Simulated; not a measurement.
# Timings for C5H7NS: r²SCAN, CCSD(T) and more

C5H7NS (SMILES NC1C=CC=C1S) has 14 atoms, and is taken here as neutral and with spin multiplicity 1. A run at the CCSD(T)/def2-SVP level (137 basis functions) took 58 s, on 2 threads of an Arm Neoverse V1. Every run below took under a minute.

Neighbour distances include: C–S 1.74 Å, C–N 1.46 Å, C–C 1.36 to 1.53 Å, S–H 1.38 Å. Single points, run with an electronic-structure code. Each one ran with 2 threads of an Arm Neoverse V1.

| Method | Basis | Energy (hartree) | Correlation energy (hartree) | Wall time | Notes |
| --- | --- | --- | --- | --- | --- |
| MP2 | def2-TZVPP (326 functions) | −646.63800 | −1.19544 | 29 s | 11 frozen orbitals |
| CCSD(T) | def2-SVP (137 functions) | −646.09713 | −1.06692 | 58 s | 11 frozen orbitals |

No cost ratio is given, since the runs differ in settings.

Another geometry was used too. Neighbour distances include: C–S 1.74 Å, C–N 1.45 Å, C–C 1.34 to 1.51 Å, S–H 1.33 Å. Single point, computed with an electronic-structure code. Settings: def2-SVP (137 functions); no search from other starts. r²SCAN-D4 took 4.8 s on 2 threads of an Arm Neoverse V1. Result: energy −647.16524 hartree, HOMO–LUMO gap 3.26 eV.

The CCSD(T)/def2-SVP run was launched with `dft run input.yaml --threads 2 --pin off --max-ram 5220MiB --events-out events.jsonl --progress --plain --runs-dir runs`.

Each time is the wall time of a single run on a shared host, where other jobs can slow it. The program was a development build of December 2026, and later builds may differ in speed. Unless noted, its times include a search for a lower state from other starts. Results belong to these settings; their convergence is not shown here.
